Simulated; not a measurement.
The cost of calculations on C2H3GaLi

C2H3GaLi has 7 atoms, and is taken here with a charge of −1 and with spin multiplicity 1. A run at the r²SCAN-D4/def2-SVPD level (114 basis functions) took 1.9 s, on 2 threads of an Arm Neoverse V2. Every run below took under ten seconds.

Neighbour distances include: Ga–C 2.15 Å, C–C 1.22 Å, Li–C 2.33 to 2.42 Å, C–H 1.07 Å. No bond of normal length joins C2H2GaLi and H, which come within 2.19 Å. Single points, run with an electronic-structure code. Each one ran with 2 threads of an Arm Neoverse V2.

Method     Basis                      Energy (hartree)  Wall time  Notes
r²SCAN-D4  def2-SVPD (114 functions)  −2009.94066       1.9 s      no search from other starts
HF         STO-3G (36 functions)      −1984.50913       0.44 s

No cost ratio is given, since the runs differ in settings.

The r²SCAN-D4/def2-SVPD run was launched with:
    dft run input.yaml --threads 2 --pin off --max-ram 4350MiB --events-out events.jsonl --progress --plain --runs-dir runs

Times are wall-clock times, each measured once on a shared host, where other jobs can slow it. The times of the program are those of a development build of December 2026. Unless noted, its times include a search for a lower state from other starts. The results hold for the settings shown, and need not be converged.
